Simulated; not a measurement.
The cost of calculations on C5H6N4

C5H6N4 (SMILES CN=Cc1ncncn1) has 15 atoms, and is taken here as neutral and with spin multiplicity 1. A run at the r²SCAN-D4/def2-SVP level (156 basis functions) needed 1.8 s, on 4 threads of an Arm Neoverse V2.

Neighbour distances: C–N 1.26 to 1.42 Å, C–C 1.46 Å, C–H 1.08 to 1.10 Å. Single points, run with an electronic-structure code. Hardware for each run: 4 threads of an Arm Neoverse V2.

Method     Basis                     Energy (hartree)  Wall time  Notes
r²SCAN-D4  def2-SVP (156 functions)  −412.57809        1.8 s      no search from other starts
HF         STO-3G (51 functions)     −405.40248        0.20 s

No ratio is drawn from the two times, since the runs differ in settings.

The r²SCAN-D4/def2-SVP run was launched with:
    dft run input.yaml --threads 4 --pin off --max-ram 7830MiB --events-out events.jsonl --progress --plain --runs-dir runs

Times are wall-clock times, each measured once on a shared host, where other jobs can slow it. The program was a development build of December 2026, and later builds may differ in speed. Unless noted, its times include a search for a lower state from other starts. Results belong to these settings; their convergence is not shown here.
